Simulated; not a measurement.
# How long does PBE0 take for ZrBrF3?

ZrBrF3 has 5 atoms, and is taken here with a charge of −1 and with spin multiplicity 2. A run at the PBE0-D4/def2-TZVPD level (217 basis functions) needed 23 s, on 4 threads of an Arm Neoverse V2, building on an earlier run. Every run below took under a minute.

Neighbour distances: Zr–Br 2.50 Å, Zr–F 1.89 Å. Single points, computed with an electronic-structure code. Settings: def2-TZVPD (217 functions); unrestricted; no search from other starts; core potential; started from an earlier run. Each one ran with 4 threads of an Arm Neoverse V2.
- PBE-D4: 14 s; energy −2920.57154 hartree
- r²SCAN-D4: 35 s; energy −2921.10653 hartree
- PBE0-D4: 23 s; energy −2920.62111 hartree

No ratio to PBE-D4 is drawn for r²SCAN-D4 or PBE0-D4, because of a start from an earlier run. The highest filled level lies above zero in at least one run, where the extra charge is then held only by the finite basis.

The PBE0-D4 run was launched with `dft run in.yaml --threads 4 --pin off --events-out ev --progress --plain --max-ram 3916MiB`.

Each time is the wall time of a single run on a host shared with other jobs, which makes it rough. The program was a development build of December 2026, and later builds may differ in speed. Results belong to these settings; their convergence is not shown here.
